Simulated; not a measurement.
# The cost of calculations on W30Cu

The system is a supercell of composition W30Cu. A run at the r²SCAN level (31 atoms, 2×2×2 k mesh) finished in 9.3 s, on 8 threads of an AMD EPYC 9R45 (Zen 5). Every run below took under a minute.

Cell: 31 atoms, edges of 9.006 Å, angles of 60°, 16.66 Å³ per atom. Single points with forces, computed with an electronic-structure code. Settings: no spin polarisation. Each one ran with 8 threads of an AMD EPYC 9R45 (Zen 5).
- PBE (plane waves to 420 eV with PAW (an earlier set); 4×4×4 mesh): 31 s; no gap, largest force 0.293 eV/Å
- r²SCAN (plane waves to 500 eV with PAW (an earlier set); 2×2×2 mesh): 9.3 s; no gap, largest force 0.089 eV/Å

No ratio is drawn from the two times, since the runs differ in settings.

The r²SCAN run was launched with `dft run input.yaml --threads 8 --pin off --max-ram 18841MiB --backend cpu --events-out ev --progress --plain --runs-dir out`.

Each time is the wall time of a single run on a shared host, where other jobs can slow it. The program was a development build of December 2026, and later builds may differ in speed. Results belong to these settings; their convergence is not shown here.
